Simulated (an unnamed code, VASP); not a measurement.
# The cost of calculations on Na2BrCl

The system is a crystal of composition Na2BrCl. A relaxation of cell and atoms at the r²SCAN+rVV10 level (8 atoms, 6×6×2 k mesh) took 62 min in VASP, with 1 MPI rank on an Intel Xeon.

Starting cell: 8 atoms, space group P6_3/mmc, edges of 4.044, 4.044 and 13.532 Å, angles of 90°, 90° and 120°, 23.96 Å³ per atom. Relaxation of cell and atoms, computed with VASP 6.6.1. Settings: plane waves to 550 eV with PAW (Br, Cl, Na_pv); a 6×6×2 k mesh; no spin polarisation. r²SCAN+rVV10 took 62 min with 1 MPI rank on an Intel Xeon. Result: relaxed volume 23.42 Å³/atom, gap 4.97 eV.

The time of r²SCAN+rVV10 includes a first relaxation with PBE, which took 7.8 min.

Starting cell: 16 atoms, space group P1, edges of 8.076, 4.093 and 13.549 Å, angles of 89.4°, 90.1° and 119.9°, 24.27 Å³ per atom. Relaxation of cell and atoms, computed with the unnamed code. Settings: plane waves to 420 eV with PAW; a 6×6×2 k mesh; no spin polarisation; PBEsol. Result: relaxed volume 23.99 Å³/atom, gap 4.04 eV.

Each step of the r²SCAN+rVV10 run was launched with `mpirun -np 1 vasp_std > vasp.out`.

Each time is the wall time of a single run on a shared host, where other jobs can slow it. Gaps are read on the k mesh, which can miss the band edges. The results hold for the settings shown, and need not be converged.
